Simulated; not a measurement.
# C2H6BeO at 3 levels of theory: results, times and hardware

C2H6BeO (SMILES C[CH2][Be][OH]) has 10 atoms, and is taken here as neutral and with spin multiplicity 1. A run at the CCSD(T)/def2-TZVP level (148 basis functions) needed 46 s, on 1 thread of an Arm Neoverse V1.

Neighbour distances include: C–C 1.55 Å, Be–O 1.42 Å, Be–C 1.70 Å, O–H 0.96 Å. Single points, computed with an electronic-structure code. Each run used 1 thread of an Arm Neoverse V1.

| Method | Basis | Energy (hartree) | Correlation energy (hartree) | HOMO–LUMO gap (eV) | Dipole (D) | Wall time | Notes |
| --- | --- | --- | --- | --- | --- | --- | --- |
| PBE0 | def2-TZVPD (190 functions) | −169.71154 | – | 7.51 | 1.13 | 6.6 s | also forces |
| CCSD(T) | def2-TZVP (148 functions) | −169.56712 | −0.71355 | – | – | 46 s | 3 frozen orbitals |

No ratio is drawn from the two times, since the runs differ in settings.

Another geometry was used too. Neighbour distances include: C–C 1.54 Å, Be–O 1.37 Å, Be–C 1.74 Å, O–H 0.94 Å. Single point, run with an electronic-structure code. Settings: def2-SVP (81 functions); no search from other starts. r²SCAN-D4 took 2.3 s on 1 thread of an Arm Neoverse V1. Result: energy −169.61551 hartree.

The CCSD(T)/def2-TZVP run was launched with `dft run input.yaml --threads 1 --pin off --max-ram 2610MiB --events-out events.jsonl --progress --plain --runs-dir runs`.

Each time is the wall time of a single run on a host shared with other jobs, which makes it rough. The program was a development build of December 2026, and later builds may differ in speed. Unless noted, its times include a search for a lower state from other starts. The results hold for the settings shown, and need not be converged.
